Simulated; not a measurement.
# The cost of calculations on C2H6Sb

C2H6Sb (SMILES C[CH2][SbH]) has 9 atoms, and is taken here as neutral and with spin multiplicity 2. A run at the CCSD(T)/def2-SVP level (84 basis functions) took 1.9 min, on 1 thread of an Arm Neoverse V1. Every run below took under five minutes.

Neighbour distances: C–Sb 2.17 Å, C–C 1.52 Å, Sb–H 1.72 Å, C–H 1.09 Å. Single points, run with an electronic-structure code. Settings: def2-SVP (84 functions); unrestricted; core potential. Hardware for each run: 1 thread of an Arm Neoverse V1.

| Method | Energy (hartree) | Correlation energy (hartree) | Wall time | Notes |
| --- | --- | --- | --- | --- |
| BLYP | −319.86620 | – | 11 s |  |
| PBE | −319.85248 | – | 11 s |  |
| r²SCAN | −320.01864 | – | 24 s |  |
| HF | −318.40501 | – | 6.6 s |  |
| CAM-B3LYP | −319.91316 | – | 17 s |  |
| ωB97M-V | −319.87847 | – | 2.1 min |  |
| ωB97X | −319.99771 | – | 64 s |  |
| B2PLYP | −319.59570 | – | 16 s | 6 frozen orbitals |
| MP2 | −318.80113 | −0.39612 | 6.6 s | 6 frozen orbitals |
| RPA@PBE | −319.06790 | −0.69015 | 23 s | 6 frozen orbitals |
| CCSD(T) | −318.86030 | −0.45529 | 1.9 min | 6 frozen orbitals |

No ratio to PBE is drawn for the higher levels, because of different settings or searches for a lower state. MP2 gives 87 % of the correlation energy of CCSD(T).

The CCSD(T) run was launched with `dft run run.yaml --threads 1 --pin off --max-ram 2610MiB --events-out events.jsonl --progress --plain --runs-dir runs`.

Times are wall-clock times, each measured once on a host shared with other jobs, which makes it rough. The times of the program are those of a development build of December 2026. Unless noted, its times include a search for a lower state from other starts. Results belong to these settings; their convergence is not shown here.
